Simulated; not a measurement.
Timings for SiNTe: r²SCAN, CCSD(T) and more

SiNTe (SMILES N#[Si][Te-]) has 3 atoms, and is taken here with a charge of −1 and with spin multiplicity 1. A run at the CCSD(T)/def2-TZVPPD level (144 basis functions) needed 27 s, on 1 thread of an Intel Xeon Platinum 8259CL (Cascade Lake). Every run below took under a minute.

Neighbour distances: Si–Te 2.37 Å, Si–N 1.58 Å. Single points, run with an electronic-structure code. Settings: core potential. Each one ran with 1 thread of an Intel Xeon Platinum 8259CL (Cascade Lake).

Method   Basis                        Energy (hartree)  Correlation energy (hartree)  HOMO–LUMO gap (eV)  Wall time  Notes
PBE0     def2-TZVPD (139 functions)   −612.15969        –                             4.13                4.8 s      also forces
CCSD(T)  def2-TZVPPD (144 functions)  −611.21318        −0.80655                      –                   27 s       10 frozen orbitals

No cost ratio is given, since the runs differ in settings.

Another geometry was used too. Neighbour distances: Si–Te 2.35 Å, Si–N 1.57 Å. Single point, computed with an electronic-structure code. Settings: def2-SVPD (79 functions); no search from other starts; core potential. r²SCAN-D4 took 1.9 s on 1 thread of an Intel Xeon Platinum 8259CL (Cascade Lake). Result: energy −612.21782 hartree, HOMO–LUMO gap 3.01 eV.

The CCSD(T)/def2-TZVPPD run was launched with:
    dft run input.yaml --threads 1 --pin off --max-ram 2610MiB --events-out events.jsonl --progress --plain --runs-dir runs

Times are wall-clock times, each measured once on a shared host, where other jobs can slow it. The times of the program are those of a development build of December 2026. Unless noted, its times include a search for a lower state from other starts. The results hold for the settings shown, and need not be converged.
